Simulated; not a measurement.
# WSCl2F2: results and run times by method

WSCl2F2 has 6 atoms, and is taken here with a charge of −1 and with spin multiplicity 2. A run at the PBE0/def2-SVPD level (162 basis functions) finished in 6.6 s, on 2 threads of an Intel Xeon Platinum 8488C (Sapphire Rapids). Every run below took under a minute.

Neighbour distances: W–Cl 2.28 Å, W–S 2.09 Å, W–F 1.86 Å. Single point, computed with an electronic-structure code. Settings: def2-SVPD (162 functions); unrestricted; no search from other starts; core potential. PBE0 took 6.6 s on 2 threads of an Intel Xeon Platinum 8488C (Sapphire Rapids). Result: energy −1584.53043 hartree.

Another geometry was used too. Neighbour distances: W–Cl 2.27 Å, W–S 2.09 Å, W–F 1.86 Å. Single point, run with an electronic-structure code. Settings: def2-SVPD (162 functions); unrestricted; core potential. wPBEh took 32 s on 4 threads of an Arm Neoverse V2. Result: energy −1584.60084 hartree.

The PBE0 run was launched with `dft run input.yaml --threads 2 --pin off --max-ram 5220MiB --events-out events.jsonl --progress --plain --runs-dir runs`.

Each time is the wall time of a single run on a host shared with other jobs, which makes it rough. The program was a development build of December 2026, and later builds may differ in speed. Unless noted, its times include a search for a lower state from other starts. The results hold for the settings shown, and need not be converged.
